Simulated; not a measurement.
How long does CCSD(T) take for C4H4BNO2?

C4H4BNO2 (SMILES Bc1coc(C=O)n1) has 12 atoms, and is taken here as neutral and with spin multiplicity 1. A run at the CCSD(T)/def2-SVP level (132 basis functions) took 59 s, on 2 threads of an Intel Xeon at 2.5 GHz (Skylake/Cascade Lake). Every run below took under a minute.

Neighbour distances include: C–O 1.21 to 1.37 Å, C–N 1.29 to 1.40 Å, C–C 1.39 to 1.48 Å, B–C 1.53 Å. Single points, computed with an electronic-structure code. Hardware for each run: 2 threads of an Intel Xeon at 2.5 GHz (Skylake/Cascade Lake).

Method   Basis                       Energy (hartree)  Correlation energy (hartree)  Wall time  Notes
MP2      def2-TZVPP (304 functions)  −384.12873        −1.36553                      28 s       8 frozen orbitals
CCSD(T)  def2-SVP (132 functions)    −383.50721        −1.18847                      59 s       8 frozen orbitals

No cost ratio is given, since the runs differ in settings.

Another geometry was used too. Neighbour distances include: C–O 1.20 to 1.36 Å, C–N 1.30 to 1.37 Å, C–C 1.39 to 1.46 Å, B–C 1.54 Å. Single point, run with an electronic-structure code. Settings: def2-SVP (132 functions); no search from other starts. r²SCAN-D4 took 4.5 s on 2 threads of an Intel Xeon at 2.5 GHz (Skylake/Cascade Lake). Result: energy −384.33428 hartree, HOMO–LUMO gap 3.46 eV.

The CCSD(T)/def2-SVP run was launched with:
    dft run input.yaml --threads 2 --pin off --max-ram 5220MiB --events-out events.jsonl --progress --plain --runs-dir runs

Each time is the wall time of a single run on a shared host, where other jobs can slow it. The times of the program are those of a development build of December 2026. Unless noted, its times include a search for a lower state from other starts. The results hold for the settings shown, and need not be converged.
